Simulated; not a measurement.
# How long does RPA@PBE take for Ga7P6H20?

Ga7P6H20 has 33 atoms, and is taken here with a charge of −1 and with spin multiplicity 1. A run at the RPA@PBE/def2-SVP level (432 basis functions) took 11 s, on one NVIDIA H100 GPU and 2 threads of an AMD EPYC 7R13 (Zen 3), building on an earlier run.

Neighbour distances: Ga–P 2.35 to 2.45 Å, Ga–H 1.58 to 1.61 Å, P–H 1.43 to 1.44 Å. Single points, run with an electronic-structure code. Each run used one NVIDIA H100 GPU and 2 threads of an AMD EPYC 7R13 (Zen 3).

| Method | Basis | Energy (hartree) | Correlation energy (hartree) | HOMO–LUMO gap (eV) | Wall time | Notes |
| --- | --- | --- | --- | --- | --- | --- |
| PBE-D4 | def2-SVP (432 functions) | −15529.14106 | – | 4.21 | 7.0 s | no search from other starts; density fitting; started from an earlier run |
| r²SCAN-D4 | def2-TZVP (678 functions) | −15534.34653 | – | 4.45 | 9.5 s | no search from other starts; density fitting; started from an earlier run |
| HF | 6-31G (307 functions) | −15516.47314 | – | 11.09 | 8.5 s | no search from other starts |
| B3LYP-D4 | 6-31G (307 functions) | −15532.37988 | – | 5.73 | 10 s | no search from other starts |
| PBE0-D4 | def2-SVP (432 functions) | −15529.63941 | – | 6.02 | 8.0 s | no search from other starts; density fitting; started from an earlier run |
| B2PLYP | def2-mTZVPP (514 functions) | −15640.94307 | – | – | 12 s | 93 frozen orbitals; density fitting; scalar-relativistic |
| MP2 | def2-SVP (432 functions) | −15519.05739 | −2.32632 | – | 12 s | 93 frozen orbitals; no search from other starts; started from an earlier run |
| RPA@PBE | def2-SVP (432 functions) | −15520.18419 | −3.70105 | – | 11 s | 93 frozen orbitals; no search from other starts; started from an earlier run |

No ratio to PBE-D4/def2-SVP is drawn for the higher levels, because of different settings or a start from an earlier run.

The RPA@PBE/def2-SVP run was launched with `dft run in.yaml --threads 2 --pin off --events-out ev --progress --plain --max-ram 32768MiB --backend cuda --devices 0, --max-vram 18GiB`.

Times are wall-clock times, each measured once on a host shared with other jobs, which makes it rough. Other jobs may have used the GPU too. The program was a development build of December 2026, and later builds may differ in speed. Unless noted, its times include a search for a lower state from other starts. Results belong to these settings; their convergence is not shown here.
